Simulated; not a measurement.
# C2H9N3Si2: results and run times by method

C2H9N3Si2 has 16 atoms, and is taken here as neutral and with spin multiplicity 1. A run at the CCSD(T)/def2-SVP level (151 basis functions) took 11 s, on 4 threads of an AMD EPYC 9R45 (Zen 5). Every run below took under a minute.

Neighbour distances include: Si–Si 2.55 Å, Si–N 1.72 to 1.76 Å, Si–C 1.87 Å, C–C 1.34 Å. Single points, computed with an electronic-structure code. Each one ran with 4 threads of an AMD EPYC 9R45 (Zen 5).

| Method | Basis | Energy (hartree) | Correlation energy (hartree) | Wall time | Notes |
| --- | --- | --- | --- | --- | --- |
| MP2 | def2-TZVPP (365 functions) | −823.63111 | −1.18507 | 4.5 s | 15 frozen orbitals |
| CCSD(T) | def2-SVP (151 functions) | −822.98557 | −1.04779 | 11 s | 15 frozen orbitals |

No ratio is drawn from the two times, since the runs differ in settings.

Another geometry was used too. Neighbour distances include: Si–Si 2.60 Å, Si–N 1.72 to 1.75 Å, Si–C 1.88 Å, C–C 1.32 Å. Single point, computed with an electronic-structure code. Settings: def2-SVP (151 functions); no search from other starts. r²SCAN-D4 took 0.93 s on 4 threads of an AMD EPYC 9R45 (Zen 5). Result: energy −824.41271 hartree.

The CCSD(T)/def2-SVP run was launched with `dft run input.yaml --threads 4 --pin off --max-ram 7830MiB --events-out events.jsonl --progress --plain --runs-dir runs`.

Each time is the wall time of a single run on a host shared with other jobs, which makes it rough. The program was a development build of December 2026, and later builds may differ in speed. Unless noted, its times include a search for a lower state from other starts. The results hold for the settings shown, and need not be converged.
